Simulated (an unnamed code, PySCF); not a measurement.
# CH6AuNO at 13 levels of theory: results, times and hardware

CH6AuNO (SMILES C[O][Au-][NH3+]) has 10 atoms, and is taken here as neutral and with spin multiplicity 1. A run at the CCSD(T)/def2-TZVPP level (233 basis functions) finished in 94 s in the unnamed code, on 4 threads of an Intel Xeon Platinum 8488C (Sapphire Rapids).

Neighbour distances include: Au–O 1.95 Å, Au–N 2.07 Å, C–O 1.39 Å, N–H 1.01 to 1.02 Å. Single points, computed with the unnamed code. Settings: core potential. Each one ran with 4 threads of an Intel Xeon Platinum 8488C (Sapphire Rapids).

| Method | Basis | Energy (hartree) | Correlation energy (hartree) | HOMO–LUMO gap (eV) | Dipole (D) | Wall time | Notes |
| --- | --- | --- | --- | --- | --- | --- | --- |
| LDA | def2-TZVPP (233 functions) | −305.94869 | – | 2.96 | – | 0.75 s |  |
| BLYP-D4 | def2-TZVPP (233 functions) | −307.46052 | – | 2.78 | – | 1.0 s |  |
| B97M-V | def2-TZVPP (233 functions) | −307.46788 | – | 3.36 | – | 3.3 s |  |
| r²SCAN-D4 | def2-TZVPP (233 functions) | −307.48519 | – | 3.67 | 7.26 | 1.9 s | also forces |
| HSE06-D4 | def2-TZVPP (233 functions) | −307.31008 | – | 4.33 | – | 1.5 s |  |
| LC-ωPBE | def2-TZVPP (233 functions) | −307.43667 | – | 9.72 | – | 1.3 s |  |
| PBE0-D4 | def2-TZVPP (233 functions) | −307.31979 | – | 5.10 | – | 1.4 s |  |
| B2PLYP | def2-TZVPP (233 functions) | −307.24561 | – | – | – | 2.7 s | 3 frozen orbitals |
| MP2 | def2-QZVPP (439 functions) | −306.96277 | −1.42109 | – | – | 9.0 s | 3 frozen orbitals |
| RPA@PBE | def2-TZVPP (233 functions) | −307.33884 | −1.86731 | – | – | 3.1 s | 3 frozen orbitals |
| CCSD(T) | def2-TZVPP (233 functions) | −306.84829 | −1.31626 | – | – | 94 s | 3 frozen orbitals |

With matching settings and hardware, B2PLYP/def2-TZVPP took about 2.7 times as long as BLYP-D4/def2-TZVPP, RPA@PBE/def2-TZVPP about 3.1 times and CCSD(T)/def2-TZVPP about 94 times. No ratio to BLYP-D4/def2-TZVPP is drawn for r²SCAN-D4/def2-TZVPP or MP2/def2-QZVPP, since the runs differ in settings.

Another geometry was used too. Neighbour distances include: Au–O 1.98 Å, Au–N 2.10 Å, C–O 1.38 Å, N–H 1.01 Å. Single points with forces, computed with PySCF 2.14.0. Settings: def2-TZVP (169 functions); core potential. Hardware for each run: 1 thread of an Intel Xeon at 2.7 GHz.

| Method | Energy (hartree) | Correlation energy (hartree) | HOMO–LUMO gap (eV) | Dipole (D) | Notes |
| --- | --- | --- | --- | --- | --- |
| PBE | −307.35067 | – | 2.76 | 7.19 |  |
| CAM-B3LYP | −307.39266 | – | 7.13 | 7.79 |  |
| MP2 | −306.61174 | −1.08396 | – | – | 3 frozen orbitals |

The CCSD(T)/def2-TZVPP run was launched with `dft run in.yaml --threads 4 --pin off --events-out ev --progress --plain --max-ram 10444MiB`.

Times are wall-clock times, each measured once on a host shared with other jobs, which makes it rough. The unnamed code was a development build of December 2026, and later builds may differ in speed. Unless noted, its times include a search for a lower state from other starts. The results hold for the settings shown, and need not be converged.
